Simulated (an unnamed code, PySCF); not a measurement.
# BSiH5S: results and run times by method

BSiH5S (SMILES BS[SiH3]) has 8 atoms, and is taken here as neutral and with spin multiplicity 1. A run at the CCSD(T)/def2-TZVPP level (185 basis functions) took 26 s in the unnamed code, on 2 threads of an Arm Neoverse V1.

Neighbour distances: Si–S 2.16 Å, B–S 1.77 Å, Si–H 1.48 Å, B–H 1.19 Å. Single points, computed with the unnamed code. Each one ran with 2 threads of an Arm Neoverse V1.

| Method | Basis | Energy (hartree) | Correlation energy (hartree) | HOMO–LUMO gap (eV) | Dipole (D) | Wall time | Notes |
| --- | --- | --- | --- | --- | --- | --- | --- |
| LDA | def2-TZVPP (185 functions) | −712.72525 | – | 4.51 | – | 1.1 s |  |
| BLYP-D4 | def2-TZVPP (185 functions) | −715.57820 | – | 4.63 | – | 1.9 s |  |
| B97M-V | def2-TZVPP (185 functions) | −715.43111 | – | 5.21 | – | 9.0 s |  |
| r²SCAN-D4 | def2-TZVPP (185 functions) | −715.52117 | – | 5.19 | 0.96 | 4.7 s | also forces |
| HSE06-D4 | def2-TZVPP (185 functions) | −715.27943 | – | 5.91 | – | 2.5 s |  |
| PBE0-D4 | def2-TZVPP (185 functions) | −715.29627 | – | 6.69 | – | 2.4 s |  |
| r²SCANh-D4 | def2-TZVPP (185 functions) | −715.51805 | – | 5.93 | – | 4.4 s |  |
| B2PLYP | def2-TZVPP (185 functions) | −715.31551 | – | – | – | 4.2 s | 11 frozen orbitals |
| MP2 | def2-QZVPP (347 functions) | −714.58527 | −0.44042 | – | – | 13 s | 11 frozen orbitals |
| RPA@PBE | def2-TZVPP (185 functions) | −714.85031 | −0.76874 | – | – | 3.5 s | 11 frozen orbitals |
| CCSD(T) | def2-TZVPP (185 functions) | −714.60106 | −0.47772 | – | – | 26 s | 11 frozen orbitals |

On like hardware and at like settings, B2PLYP/def2-TZVPP took about 3.7 times as long as LDA/def2-TZVPP, RPA@PBE/def2-TZVPP about 3.1 times and CCSD(T)/def2-TZVPP about 22 times. No ratio to LDA/def2-TZVPP is drawn for r²SCAN-D4/def2-TZVPP or MP2/def2-QZVPP, since the runs differ in settings.

Another geometry was used too. Neighbour distances: Si–S 2.17 Å, B–S 1.78 Å, Si–H 1.49 Å, B–H 1.20 to 1.21 Å. NMR calculations, run with PySCF 2.14.0 (with in-house routines). Settings: pcSseg-2 (192 functions); density fitting. Each one ran with 1 thread of an Arm Neoverse V1.

| Method | Mean H shielding (ppm) | HOMO–LUMO gap (eV) |
| --- | --- | --- |
| PBE | 25.27 | 4.64 |
| B3LYP | 25.69 | 6.25 |

The CCSD(T)/def2-TZVPP run was launched with `dft run in.yaml --threads 2 --pin off --events-out ev --progress --plain --max-ram 4352MiB`.

Times are wall-clock times, each measured once on a shared host, where other jobs can slow it. The times of the unnamed code are those of a development build of December 2026. Unless noted, its times include a search for a lower state from other starts. Results belong to these settings; their convergence is not shown here.
